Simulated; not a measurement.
# C2H7FN2Si: results and run times by method

C2H7FN2Si (SMILES C=NC(F)N[SiH3]) has 13 atoms, and is taken here as neutral and with spin multiplicity 1. A run at the CCSD(T)/def2-TZVPP level (295 basis functions) needed 3.7 s, on one NVIDIA H100 GPU and 2 threads of an AMD EPYC 7R13 (Zen 3).

Neighbour distances include: Si–N 1.73 Å, C–F 1.41 Å, C–N 1.26 to 1.43 Å, Si–H 1.48 to 1.49 Å. Single points, computed with an electronic-structure code. Each run used one NVIDIA H100 GPU and 2 threads of an AMD EPYC 7R13 (Zen 3).

| Method | Basis | Energy (hartree) | Correlation energy (hartree) | HOMO–LUMO gap (eV) | Dipole (D) | Wall time | Notes |
| --- | --- | --- | --- | --- | --- | --- | --- |
| PBE-D4 | def2-TZVPP (295 functions) | −578.90890 | – | 4.22 | 1.00 | 1.9 s | also forces |
| r²SCAN-D4 | def2-TZVPP (295 functions) | −579.20836 | – | 4.76 | 1.07 | 2.0 s | also forces |
| B3LYP-D4 | def2-TZVPP (295 functions) | −579.42729 | – | 6.28 | 1.06 | 1.8 s | also forces |
| PBE0-D4 | def2-TZVPP (295 functions) | −578.94914 | – | 6.77 | – | 1.6 s |  |
| ωB97X-V | def2-TZVPP (295 functions) | −579.24887 | – | 11.53 | – | 2.2 s |  |
| B2PLYP | def2-TZVPP (295 functions) | −579.05340 | – | – | – | 2.3 s | 10 frozen orbitals |
| MP2 | def2-QZVPP (565 functions) | −578.42207 | −1.19186 | – | – | 3.7 s | 10 frozen orbitals |
| CCSD(T) | def2-TZVPP (295 functions) | −578.40512 | −1.19711 | – | – | 3.7 s | 10 frozen orbitals |

No ratio to PBE-D4/def2-TZVPP is drawn for the higher levels, because of different settings or a GPU on a shared host.

The CCSD(T)/def2-TZVPP run was launched with `dft run in.yaml --threads 2 --pin off --events-out ev --progress --plain --max-ram 22528MiB --backend cuda --devices 0, --max-vram 18GiB`.

Times are wall-clock times, each measured once on a host shared with other jobs, which makes it rough. Other jobs may have used the GPU too. The times of the program are those of a development build of December 2026. Unless noted, its times include a search for a lower state from other starts. Results belong to these settings; their convergence is not shown here.
